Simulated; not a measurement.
# CdAl47N48 at 5 levels of theory: results, times and hardware

The system is a supercell of composition CdAl47N48 with a charge of −1 per cell. A run at the HSE06 level (96 atoms, 1×1×1 shifted k mesh) finished in 6.7 min, on 7 threads of an Arm Neoverse V2. Every run below took under ten minutes.

Cell: 96 atoms, edges of 9.341, 10.787 and 9.967 Å, angles of 90°, 10.46 Å³ per atom. Single points with forces, populations and analysis of states, run with an electronic-structure code. Settings: a 1×1×1 shifted k mesh; no spin polarisation; symmetry off.
- LDA (plane waves to 420 eV with PAW): 9.2 s on one NVIDIA H100 GPU and 4 threads of an AMD EPYC 7R13 (Zen 3); gap 4.48 eV, largest force 0.056 eV/Å
- PBE (plane waves to 420 eV with PAW): 12 s on one NVIDIA H100 GPU and 4 threads of an AMD EPYC 7R13 (Zen 3); gap 4.46 eV, largest force 0.135 eV/Å
- r²SCAN (plane waves to 500 eV with PAW): 72 s on 7 threads of an Arm Neoverse V2; gap 5.02 eV, largest force 0.167 eV/Å
- HSE06 (plane waves to 420 eV with PAW): 6.7 min on 7 threads of an Arm Neoverse V2; gap 5.81 eV, largest force 0.098 eV/Å
- PBE0 (plane waves to 420 eV with PAW): 45 s on one NVIDIA H100 GPU and 4 threads of an AMD EPYC 7R13 (Zen 3); gap 6.56 eV, largest force 0.102 eV/Å

No ratio to PBE is drawn for r²SCAN, HSE06 or PBE0, because of different hardware or settings or a GPU on a shared host. The gap is 1.35 eV wider with HSE06 than with PBE.

The HSE06 run was launched with `dft run in.yaml --threads 7 --pin off --max-ram 13300MiB --runs-dir r --events-out ev --progress --plain`.

Times are wall-clock times, each measured once on a host shared with other jobs, which makes it rough. Other jobs may have used the GPU too. The times of the program are those of a development build of December 2026. Gaps lie between the cell's highest filled and lowest empty level on the k mesh. The results hold for the settings shown, and need not be converged.
